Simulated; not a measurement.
# C2H10SSi2: results and run times by method

C2H10SSi2 (SMILES C[SiH](S)C[SiH3]) has 15 atoms, and is taken here as neutral and with spin multiplicity 1. A run at the CCSD(T)/def2-SVP level (132 basis functions) took 7.2 s, on 2 threads of an Intel Xeon 6975P-C (Granite Rapids). Every run below took under ten seconds.

Neighbour distances include: Si–S 2.16 Å, Si–C 1.87 to 1.88 Å, S–H 1.35 Å, Si–H 1.49 to 1.50 Å. Single points, run with an electronic-structure code. Each one ran with 2 threads of an Intel Xeon 6975P-C (Granite Rapids).

| Method | Basis | Energy (hartree) | Correlation energy (hartree) | Wall time | Notes |
| --- | --- | --- | --- | --- | --- |
| MP2 | def2-TZVPP (328 functions) | −1057.86390 | −0.79043 | 7.5 s | 17 frozen orbitals |
| CCSD(T) | def2-SVP (132 functions) | −1057.36671 | −0.72642 | 7.2 s | 17 frozen orbitals |

No cost ratio is given, since the runs differ in settings.

Another geometry was used too. Neighbour distances include: Si–S 2.17 Å, Si–C 1.89 to 1.90 Å, S–H 1.32 Å, Si–H 1.46 to 1.47 Å. Single point, run with an electronic-structure code. Settings: def2-SVP (132 functions); no search from other starts. r²SCAN-D4 took 1.4 s on 2 threads of an Intel Xeon 6975P-C (Granite Rapids). Result: energy −1058.95592 hartree, HOMO–LUMO gap 6.18 eV.

The CCSD(T)/def2-SVP run was launched with `dft run input.yaml --threads 2 --pin off --max-ram 5220MiB --events-out events.jsonl --progress --plain --runs-dir runs`.

Each time is the wall time of a single run on a shared host, where other jobs can slow it. The program was a development build of December 2026, and later builds may differ in speed. Unless noted, its times include a search for a lower state from other starts. Results belong to these settings; their convergence is not shown here.
